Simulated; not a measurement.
# HfBr2F2: results and run times by method

HfBr2F2 has 5 atoms, and is taken here as neutral and with spin multiplicity 3, which need not be its ground state. A run at the CCSD(T)/def2-SVP level (124 basis functions) finished in 91 s, on 2 threads of an Intel Xeon 6975P-C (Granite Rapids).

Neighbour distances: Hf–Br 2.70 Å, Hf–F 1.90 Å, Br–Br 2.84 Å. Single points, computed with an electronic-structure code. Settings: unrestricted; core potential. Hardware for each run: 2 threads of an Intel Xeon 6975P-C (Granite Rapids).

| Method | Basis | Energy (hartree) | Correlation energy (hartree) | Wall time | Notes |
| --- | --- | --- | --- | --- | --- |
| MP2 | def2-TZVPP (214 functions) | −5392.84337 | −1.34236 | 20 s | 20 frozen orbitals |
| CCSD(T) | def2-SVP (124 functions) | −5391.65843 | −1.05807 | 91 s | 20 frozen orbitals |

No cost ratio is given, since the runs differ in settings.

The CCSD(T)/def2-SVP run was launched with `dft run input.yaml --threads 2 --pin off --max-ram 5220MiB --events-out events.jsonl --progress --plain --runs-dir runs`.

Each time is the wall time of a single run on a shared host, where other jobs can slow it. The times of the program are those of a development build of December 2026. Unless noted, its times include a search for a lower state from other starts. Results belong to these settings; their convergence is not shown here.
